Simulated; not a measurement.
# MgTe2: results and run times by method

MgTe2 has 3 atoms, and is taken here as neutral and with spin multiplicity 1. A run at the CCSD(T)/def2-TZVPP level (132 basis functions) needed 9.0 s, on 4 threads of an Arm Neoverse V2, building on an earlier run. Every run below took under ten seconds.

Neighbour distances: Te–Te 2.97 Å, Mg–Te 2.59 Å. Single points, run with an electronic-structure code. Settings: no search from other starts; core potential; started from an earlier run. Hardware for each run: 4 threads of an Arm Neoverse V2.

| Method | Basis | Energy (hartree) | Correlation energy (hartree) | HOMO–LUMO gap (eV) | Dipole (D) | Wall time | Notes |
| --- | --- | --- | --- | --- | --- | --- | --- |
| BLYP-D4 | def2-TZVP (132 functions) | −736.09984 | – | 0.19 | – | 0.90 s |  |
| PBE-D4 | def2-TZVP (132 functions) | −736.05783 | – | 0.31 | – | 0.75 s |  |
| r²SCAN-D4 | def2-TZVP (132 functions) | −736.37168 | – | 0.68 | – | 1.7 s |  |
| HF | def2-TZVP (132 functions) | −733.67228 | – | 5.75 | – | 0.95 s |  |
| B3LYP-D4 | def2-TZVP (132 functions) | −736.38854 | – | 1.34 | – | 1.1 s |  |
| BHLYP-D4 | def2-TZVP (132 functions) | −736.07719 | – | 3.03 | – | 1.4 s |  |
| PBE0-D4 | def2-TZVP (132 functions) | −736.10803 | – | 1.76 | 6.41 | 1.5 s | also forces |
| PBE-QIDH | def2-TZVP (132 functions) | −735.74012 | – | – | – | 2.2 s | 9 frozen orbitals |
| MP2 | def2-TZVP (132 functions) | −734.77721 | −1.10490 | – | – | 1.1 s | 9 frozen orbitals |
| RPA@PBE | def2-TZVP (132 functions) | −735.07465 | −1.43698 | – | – | 2.2 s | 9 frozen orbitals |
| CCSD(T) | def2-TZVPP (132 functions) | −734.76054 | −1.08823 | – | – | 9.0 s | 9 frozen orbitals |

No ratio to PBE-D4/def2-TZVP is drawn for the higher levels, because of different settings or a start from an earlier run.

The CCSD(T)/def2-TZVPP run was launched with `dft run in.yaml --threads 4 --pin off --events-out ev --progress --plain --max-ram 3916MiB`.

Times are wall-clock times, each measured once on a host shared with other jobs, which makes it rough. The program was a development build of December 2026, and later builds may differ in speed. Results belong to these settings; their convergence is not shown here.
